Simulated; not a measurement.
# What r²SCAN and CCSD(T) cost for C5H9NO2

C5H9NO2 (SMILES CCC(=CO)C(=N)O) has 17 atoms, and is taken here as neutral and with spin multiplicity 1. A run at the CCSD(T)/def2-SVP level (157 basis functions) took 2.7 min, on 2 threads of an Intel Xeon at 2.5 GHz (Skylake/Cascade Lake). Every run below took under five minutes.

Neighbour distances include: C–O 1.31 to 1.35 Å, C–N 1.30 Å, C–C 1.38 to 1.53 Å, O–H 0.97 to 1.04 Å. Single points, run with an electronic-structure code. Each run used 2 threads of an Intel Xeon at 2.5 GHz (Skylake/Cascade Lake).

| Method | Basis | Energy (hartree) | Correlation energy (hartree) | Wall time | Notes |
| --- | --- | --- | --- | --- | --- |
| MP2 | def2-TZVPP (374 functions) | −400.41004 | −1.51538 | 63 s | 8 frozen orbitals |
| CCSD(T) | def2-SVP (157 functions) | −399.75879 | −1.32354 | 2.7 min | 8 frozen orbitals |

No ratio is drawn from the two times, since the runs differ in settings.

Another geometry was used too. Neighbour distances include: C–O 1.34 to 1.35 Å, C–N 1.27 Å, C–C 1.34 to 1.53 Å, O–H 0.97 Å. Single point, computed with an electronic-structure code. Settings: def2-SVP (157 functions); no search from other starts. r²SCAN-D4 took 10 s on 2 threads of an Intel Xeon at 2.5 GHz (Skylake/Cascade Lake). Result: energy −400.61559 hartree, HOMO–LUMO gap 4.61 eV.

The CCSD(T)/def2-SVP run was launched with `dft run input.yaml --threads 2 --pin off --max-ram 5220MiB --events-out events.jsonl --progress --plain --runs-dir runs`.

Times are wall-clock times, each measured once on a shared host, where other jobs can slow it. The program was a development build of December 2026, and later builds may differ in speed. Unless noted, its times include a search for a lower state from other starts. The results hold for the settings shown, and need not be converged.
